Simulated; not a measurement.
# The cost of calculations on In3H7O8

In3H7O8 has 18 atoms, and is taken here as neutral and with spin multiplicity 3, which need not be its ground state. A run at the PBE0-D4/def2-SVP level (225 basis functions) needed 31 s, on 4 threads of an Arm Neoverse V2. Every run below took under a minute.

Neighbour distances: In–In 2.97 to 3.27 Å, In–O 2.01 to 2.32 Å, O–H 0.98 Å. Single points, computed with an electronic-structure code. Settings: def2-SVP (225 functions); unrestricted; no search from other starts; core potential. Each one ran with 4 threads of an Arm Neoverse V2.
- PBE-D4 (started from an earlier run): 15 s; energy −1175.42945 hartree
- PBE0-D4: 31 s; energy −1175.36690 hartree

No ratio is drawn from the two times, since the runs differ in settings.

The PBE0-D4 run was launched with `dft run in.yaml --threads 4 --pin off --events-out ev --progress --plain --max-ram 6963MiB`.

Times are wall-clock times, each measured once on a host shared with other jobs, which makes it rough. The program was a development build of December 2026, and later builds may differ in speed. The results hold for the settings shown, and need not be converged.
